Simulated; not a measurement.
# What HF and r²SCAN cost for Si2NHOF2

Si2NHOF2 (SMILES O=[Si][NH+]=[Si](F)F) has 7 atoms, and is taken here with a charge of +1 and with spin multiplicity 2. A run at the r²SCAN-D4/def2-SVP level (97 basis functions) took 2.9 s, on 2 threads of an Intel Xeon Platinum 8259CL (Cascade Lake). Every run below took under ten seconds.

Neighbour distances: Si–F 1.58 Å, Si–O 1.48 Å, Si–N 1.65 to 1.85 Å, N–H 1.03 Å. Single points, run with an electronic-structure code. Settings: unrestricted. Each one ran with 2 threads of an Intel Xeon Platinum 8259CL (Cascade Lake).
- r²SCAN-D4 (def2-SVP, 97 functions; no search from other starts): 2.9 s; energy −908.38030 hartree
- HF (STO-3G, 39 functions): 1.3 s; energy −895.21753 hartree

No cost ratio is given, since the runs differ in settings.

The r²SCAN-D4/def2-SVP run was launched with `dft run input.yaml --threads 2 --pin off --max-ram 4350MiB --events-out events.jsonl --progress --plain --runs-dir runs`.

Each time is the wall time of a single run on a host shared with other jobs, which makes it rough. The program was a development build of December 2026, and later builds may differ in speed. Unless noted, its times include a search for a lower state from other starts. Results belong to these settings; their convergence is not shown here.
